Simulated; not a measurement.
How long does RPA@PBE take for In6Sb4Br6?

In6Sb4Br6 has 16 atoms, and is taken here as neutral and with spin multiplicity 1. A run at the RPA@PBE/def2-SVP level (452 basis functions) took 15 s, on one NVIDIA H100 GPU and 2 threads of an AMD EPYC 7R13 (Zen 3), building on an earlier run.

Neighbour distances include: Sb–Sb 2.86 to 3.01 Å, In–Sb 2.87 to 3.33 Å, In–In 3.23 to 3.35 Å, Sb–Br 2.80 to 2.85 Å. Single points, run with an electronic-structure code. Settings: def2-SVP (452 functions); no search from other starts; core potential; started from an earlier run. Each one ran with one NVIDIA H100 GPU and 2 threads of an AMD EPYC 7R13 (Zen 3).

Method     Energy (hartree)  Correlation energy (hartree)  HOMO–LUMO gap (eV)  Dipole (D)  Wall time  Notes
PBE-D4     −17543.39003      –                             1.40                3.43        6.0 s      density fitting; also forces
r²SCAN-D4  −17546.38901      –                             1.57                –           5.5 s      density fitting
HF         −17525.50301      –                             5.98                –           4.4 s      density fitting
PBE0-D4    −17543.91833      –                             2.53                –           6.0 s      density fitting
MP2        −17527.89346      −2.38994                      –                   –           13 s       94 frozen orbitals
RPA@PBE    −17528.81011      −3.53469                      –                   –           15 s       94 frozen orbitals

No ratio to PBE-D4 is drawn for the higher levels, since the runs differ in settings.

The RPA@PBE run was launched with:
    dft run in.yaml --threads 2 --pin off --events-out ev --progress --plain --max-ram 22528MiB --backend cuda --devices 0, --max-vram 18GiB

Times are wall-clock times, each measured once on a shared host, where other jobs can slow it. Other jobs may have used the GPU too. The times of the program are those of a development build of December 2026. The results hold for the settings shown, and need not be converged.
